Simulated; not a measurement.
LiSiH3O: results and run times by method

LiSiH3O has 6 atoms, and is taken here as neutral and with spin multiplicity 1. A run at the CCSD(T)/def2-TZVPP level (134 basis functions) took 2.7 s, on 2 threads of an AMD EPYC 9B45 (Zen 5).

Neighbour distances: Si–O 1.51 Å, Li–O 1.88 Å, Li–H 1.63 Å, H–H 0.75 Å. No bond of normal length joins LiSiHO and H2, which come within 2.21 Å. Single points, computed with an electronic-structure code. Settings: def2-TZVPP (134 functions). Each one ran with 2 threads of an AMD EPYC 9B45 (Zen 5).

Method     Energy (hartree)  Correlation energy (hartree)  HOMO–LUMO gap (eV)  Wall time  Notes
PBE-D4     −373.79631        –                             –                   1.4 s
r²SCAN-D4  −373.97340        –                             –                   1.6 s
B3LYP-D4   −374.09503        –                             –                   1.0 s
PBE0-D4    −373.81787        –                             1.19                0.85 s
ωB97M-V    −373.99779        –                             –                   1.6 s
CCSD(T)    −373.46059        −0.46051                      –                   2.7 s      6 frozen orbitals

At the same numerical settings on the same kind of machine, r²SCAN-D4 took about 1.2 times as long as PBE-D4, ωB97M-V about 1.2 times and CCSD(T) about 2.0 times. No ratio to PBE-D4 is drawn for PBE0-D4, because of a very short run.

The CCSD(T) run was launched with:
    dft run in.yaml --threads 2 --pin off --events-out ev --progress --plain --max-ram 4352MiB

Times are wall-clock times, each measured once on a host shared with other jobs, which makes it rough. The program was a development build of December 2026, and later builds may differ in speed. Unless noted, its times include a search for a lower state from other starts. Results belong to these settings; their convergence is not shown here.
